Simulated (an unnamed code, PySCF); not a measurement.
# Timings for C6H6BN: r²SCAN, CCSD(T) and more

C6H6BN (SMILES Bn1cccc1C#C) has 14 atoms, and is taken here as neutral and with spin multiplicity 1. A run at the CCSD(T)/def2-SVP level (142 basis functions) needed 23 s in the unnamed code, on 4 threads of an Arm Neoverse V2.

Neighbour distances include: C–N 1.40 to 1.42 Å, C–C 1.23 to 1.44 Å, B–N 1.43 Å, C–H 1.08 to 1.10 Å. Single points, computed with the unnamed code. Hardware for each run: 4 threads of an Arm Neoverse V2.
- MP2 (def2-TZVPP, 332 functions; 8 frozen orbitals): 7.5 s; energy −311.11752 hartree, correlation energy −1.23411 hartree
- CCSD(T) (def2-SVP, 142 functions; 8 frozen orbitals): 23 s; energy −310.65558 hartree, correlation energy −1.11087 hartree

No ratio is drawn from the two times, since the runs differ in settings.

Another geometry was used too. Neighbour distances include: C–N 1.38 to 1.39 Å, B–N 1.41 Å, C–C 1.20 to 1.42 Å, C–H 1.05 to 1.07 Å. NMR calculation with field gradients, a triplet excitation and fields on a grid, computed with PySCF 2.14.0 (with in-house routines). Settings: pcSseg-1 (166 functions); density fitting; PBE0. Result: mean C shielding 71.5 ppm, mean H shielding 25.76 ppm, HOMO–LUMO gap 4.77 eV.

Another geometry was used too. Neighbour distances include: C–N 1.38 to 1.39 Å, C–C 1.20 to 1.42 Å, B–N 1.41 Å, C–H 1.05 to 1.07 Å. Single point, computed with the unnamed code. Settings: def2-SVP (142 functions); no search from other starts. r²SCAN-D4 took 1.6 s on 2 threads of an Intel Xeon 6975P-C (Granite Rapids). Result: energy −311.37077 hartree, HOMO–LUMO gap 3.30 eV.

The CCSD(T)/def2-SVP run was launched with `dft run input.yaml --threads 4 --pin off --max-ram 7830MiB --events-out events.jsonl --progress --plain --runs-dir runs`.

Times are wall-clock times, each measured once on a host shared with other jobs, which makes it rough. The unnamed code was a development build of December 2026, and later builds may differ in speed. Unless noted, its times include a search for a lower state from other starts. Results belong to these settings; their convergence is not shown here.
